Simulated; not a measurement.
What r²SCAN and HSE06 cost for B12As11Br

The system is a supercell of composition B12As11Br. A run at the HSE06 level (24 atoms, 1×1×1 shifted k mesh) needed 5.7 s, on one NVIDIA H100 GPU and 4 threads of an AMD EPYC 7R13 (Zen 3). Every run below took under ten seconds.

Cell: 24 atoms, edges of 6.743, 6.743 and 10.114 Å, angles of 60°, 13.55 Å³ per atom. Single points with forces, populations and analysis of states, run with an electronic-structure code. Settings: a 1×1×1 shifted k mesh; no spin polarisation; symmetry off.

Method  Basis        Gap (eV)  Largest force (eV/Å)  Wall time  Hardware
r²SCAN  PAW, 500 eV  2.20      0.184                 8.6 s      4 threads, AMD EPYC 7R13 (Zen 3)
HSE06   PAW, 420 eV  –         0.169                 5.7 s      1 × NVIDIA H100 + 4 threads, AMD EPYC 7R13 (Zen 3)

No ratio is drawn from the two times, since the runs differ in hardware and settings. At one k point in this cell, the results of HSE06 may be off.

The HSE06 run was launched with:
    dft run in.yaml --threads 4 --pin off --max-ram 42750MiB --runs-dir r --events-out ev --progress --plain --backend cuda --devices 0, --max-vram 37GiB

Each time is the wall time of a single run on a shared host, where other jobs can slow it. Other jobs may have used the GPU too. The times of the program are those of a development build of December 2026. Gaps lie between the cell's highest filled and lowest empty level on the k mesh. The 1×1×1 mesh is coarse, and a denser one would cost more. The results hold for the settings shown, and need not be converged.
